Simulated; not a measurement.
# What HF and r²SCAN cost for CH6AlClSi2

CH6AlClSi2 has 11 atoms, and is taken here as neutral and with spin multiplicity 1. A run at the r²SCAN-D4/def2-SVP level (116 basis functions) finished in 3.0 s, on 2 threads of an Arm Neoverse V1. Every run below took under ten seconds.

Neighbour distances include: Al–Cl 2.05 Å, Al–Si 2.49 Å, Si–C 1.79 to 1.84 Å, Si–H 1.46 to 1.49 Å. Single points, computed with an electronic-structure code. Each one ran with 2 threads of an Arm Neoverse V1.
- r²SCAN-D4 (def2-SVP, 116 functions; no search from other starts): 3.0 s; energy −1322.72351 hartree
- HF (STO-3G, 47 functions): 0.26 s; energy −1305.62232 hartree

No cost ratio is given, since the runs differ in settings.

The r²SCAN-D4/def2-SVP run was launched with `dft run input.yaml --threads 2 --pin off --max-ram 4350MiB --events-out events.jsonl --progress --plain --runs-dir runs`.

Times are wall-clock times, each measured once on a shared host, where other jobs can slow it. The times of the program are those of a development build of December 2026. Unless noted, its times include a search for a lower state from other starts. The results hold for the settings shown, and need not be converged.
